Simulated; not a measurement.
# How long does HSE06 take for Cd16BTe15?

The system is a supercell of composition Cd16BTe15 with a charge of −1 per cell. A run at the HSE06 level (32 atoms, 1×1×1 shifted k mesh) finished in 32 s, on one NVIDIA H100 GPU and 2 threads of an AMD EPYC 7R13 (Zen 3), building on an earlier run. Every run below took under a minute.

Cell: 32 atoms, edges of 11.356 Å, angles of 109.5°, 35.23 Å³ per atom. Single points with forces, computed with an electronic-structure code. Settings: a 1×1×1 shifted k mesh; no spin polarisation. Each one ran with one NVIDIA H100 GPU and 2 threads of an AMD EPYC 7R13 (Zen 3).
- LDA (plane waves to 420 eV with PAW (an earlier set)): 13 s; gap 0.51 eV, largest force 0.145 eV/Å
- PBE (plane waves to 550 eV with PAW (an earlier set)): 6.5 s; gap 0.55 eV, largest force 0.018 eV/Å
- r²SCAN (plane waves to 500 eV with PAW (an earlier set)): 9.6 s; gap 0.72 eV, largest force 0.082 eV/Å
- HSE06 (plane waves to 420 eV with PAW (an earlier set); started from an earlier run; also populations and analysis of states): 32 s; largest force 0.225 eV/Å

No ratio to PBE is drawn for r²SCAN or HSE06, since the runs differ in settings. At one k point in this cell, the results of HSE06 may be off.

Times are wall-clock times, each measured once on a host shared with other jobs, which makes it rough. Other jobs may have used the GPU too. The program was a development build of December 2026, and later builds may differ in speed. Gaps lie between the cell's highest filled and lowest empty level on the k mesh. Results belong to these settings; their convergence is not shown here.
